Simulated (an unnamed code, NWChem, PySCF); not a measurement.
Timings for C2H5ClSi: PBE, CCSD(T) and more

C2H5ClSi (SMILES CC[Si]Cl) has 9 atoms, and is taken here as neutral and with spin multiplicity 1. A run at the CCSD(T)/def2-QZVPP level (404 basis functions) took 13 s in the unnamed code, on one NVIDIA H100 GPU and 2 threads of an AMD EPYC 7R13 (Zen 3).

Neighbour distances: Si–Cl 2.09 Å, Si–C 1.89 Å, C–C 1.52 Å, C–H 1.09 to 1.10 Å. Single points, computed with the unnamed code.

Method     Basis                       Energy (hartree)  Correlation energy (hartree)  HOMO–LUMO gap (eV)  Dipole (D)  Wall time  Hardware                                            Notes
PBE-D4     def2-TZVPP (216 functions)  −828.53231        –                             2.30                1.81        2.3 s      2 threads, AMD EPYC 7R13 (Zen 3)                    also forces
r²SCAN-D4  def2-TZVPP (216 functions)  −828.86523        –                             2.60                1.89        4.2 s      2 threads, AMD EPYC 7R13 (Zen 3)                    also forces
B3LYP-D4   def2-TZVPP (216 functions)  −829.02759        –                             3.85                1.82        4.7 s      2 threads, AMD EPYC 7R13 (Zen 3)                    also forces
PBE0-D4    def2-TZVPP (216 functions)  −828.60823        –                             4.20                –           2.9 s      2 threads, AMD EPYC 7R13 (Zen 3)
ωB97M-V    def2-TZVPP (216 functions)  −828.88905        –                             8.27                1.82        10 s       2 threads, AMD EPYC 7R13 (Zen 3)                    also forces
B2PLYP     def2-TZVPP (216 functions)  −828.64697        –                             –                   –           6.5 s      2 threads, AMD EPYC 7R13 (Zen 3)                    12 frozen orbitals
CCSD(T)    def2-TZVPP (216 functions)  −827.86199        −0.72361                      –                   –           8.5 s      1 × NVIDIA H100 + 2 threads, AMD EPYC 7R13 (Zen 3)  12 frozen orbitals
CCSD(T)    def2-QZVPP (404 functions)  −827.93354        −0.77012                      –                   –           13 s       1 × NVIDIA H100 + 2 threads, AMD EPYC 7R13 (Zen 3)  12 frozen orbitals

At the same numerical settings on the same kind of machine, r²SCAN-D4/def2-TZVPP took about 1.8 times as long as PBE-D4/def2-TZVPP, and ωB97M-V/def2-TZVPP about 4.4 times. No ratio to PBE-D4/def2-TZVPP is drawn for some of the others, since the runs differ in hardware or settings.

Neighbour distances: Si–Cl 2.09 Å, Si–C 1.89 Å, C–C 1.52 Å, C–H 1.09 to 1.10 Å. Single points with forces, run with PySCF 2.14.0. Hardware for each run: 1 thread of an Intel Xeon at 2.7 GHz.

Method  Basis                    Energy (hartree)  Correlation energy (hartree)  HOMO–LUMO gap (eV)  Dipole (D)  Notes
PBE     STO-3G (33 functions)    −819.13478        –                             2.82                2.46
r²SCAN  6-31+G* (90 functions)   −828.76952        –                             2.54                2.16
HF      def2-SVP (89 functions)  −826.79276        –                             9.94                1.96
PBE0    def2-SVP (89 functions)  −828.25548        –                             4.19                1.83
MP2     def2-SVP (89 functions)  −827.29289        −0.50013                      –                   –           12 frozen orbitals

The geometry is the same as just above. Single points with forces, computed with NWChem 7.3.0.

Method  Basis                    Energy (hartree)  Correlation energy (hartree)  HOMO–LUMO gap (eV)  Dipole (D)  Notes
PBE     STO-3G (33 functions)    −819.13478        –                             2.82                2.46
HF      def2-SVP (89 functions)  −826.79276        –                             9.94                1.96
PBE0    def2-SVP (89 functions)  −828.25548        –                             –                   1.83
MP2     def2-SVP (89 functions)  −827.29289        −0.50013                      –                   –           12 frozen orbitals

No ratio to PBE/STO-3G is drawn for PBE0/def2-SVP or MP2/def2-SVP, since the runs differ in hardware or settings.

The CCSD(T)/def2-QZVPP run was launched with:
    dft run in.yaml --threads 2 --pin off --events-out ev --progress --plain --max-ram 32768MiB --backend cuda --devices 0, --max-vram 18GiB

Times are wall-clock times, each measured once on a host shared with other jobs, which makes it rough. Other jobs may have used the GPU too. The times of the unnamed code are those of a development build of December 2026. Unless noted, its times include a search for a lower state from other starts. Results belong to these settings; their convergence is not shown here.
